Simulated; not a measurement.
# What HF and r²SCAN cost for C5H3BrO2S

C5H3BrO2S (SMILES O=c1cc(S)oc(Br)c1) has 12 atoms, and is taken here as neutral and with spin multiplicity 1. A run at the r²SCAN-D4/def2-SVP level (163 basis functions) needed 3.3 s, on 4 threads of an Arm Neoverse V1. Every run below took under ten seconds.

Neighbour distances include: C–Br 1.89 Å, C–S 1.75 Å, C–O 1.21 to 1.35 Å, C–C 1.33 to 1.47 Å. Single points, run with an electronic-structure code. Hardware for each run: 4 threads of an Arm Neoverse V1.

| Method | Basis | Energy (hartree) | Wall time | Notes |
| --- | --- | --- | --- | --- |
| r²SCAN-D4 | def2-SVP (163 functions) | −3314.19696 | 3.3 s | no search from other starts |
| HF | STO-3G (65 functions) | −3274.24679 | 0.40 s |  |

No cost ratio is given, since the runs differ in settings.

The r²SCAN-D4/def2-SVP run was launched with `dft run input.yaml --threads 4 --pin off --max-ram 7830MiB --events-out events.jsonl --progress --plain --runs-dir runs`.

Each time is the wall time of a single run on a host shared with other jobs, which makes it rough. The program was a development build of December 2026, and later builds may differ in speed. Unless noted, its times include a search for a lower state from other starts. Results belong to these settings; their convergence is not shown here.
